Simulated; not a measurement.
# What PBE and r²SCAN cost for Be3CdO4

The system is a crystal of composition Be3CdO4. A run at the r²SCAN level (8 atoms, 10×10×4 k mesh) took 12 s, on 1 thread of an Intel Xeon 6975P-C (Granite Rapids). Every run below took under a minute.

Cell: 8 atoms, space group P-4m2, edges of 2.857, 2.857 and 8.700 Å, angles of 90°, 8.87 Å³ per atom. Single points with forces and stress, run with an electronic-structure code. Settings: no spin polarisation. Each run used 1 thread of an Intel Xeon 6975P-C (Granite Rapids).
- PBE (plane waves to 420 eV with PAW; 4×4×2 mesh): 1.1 s; gap 1.80 eV, pressure 0.0 GPa, largest force 0.005 eV/Å
- r²SCAN (plane waves to 500 eV with PAW; 10×10×4 mesh): 12 s; gap 2.19 eV, pressure −4.9 GPa, largest force 0.196 eV/Å

No ratio is drawn from the two times, since the runs differ in settings.

The r²SCAN run was launched with `dft run input.yaml --threads 1 --pin off --max-ram 2560MiB --backend cpu --events-out ev --progress --plain --runs-dir out`.

Each time is the wall time of a single run on a host shared with other jobs, which makes it rough. The times of the program are those of a development build of December 2026. Gaps are read on the k mesh, which can miss the band edges. The results hold for the settings shown, and need not be converged.
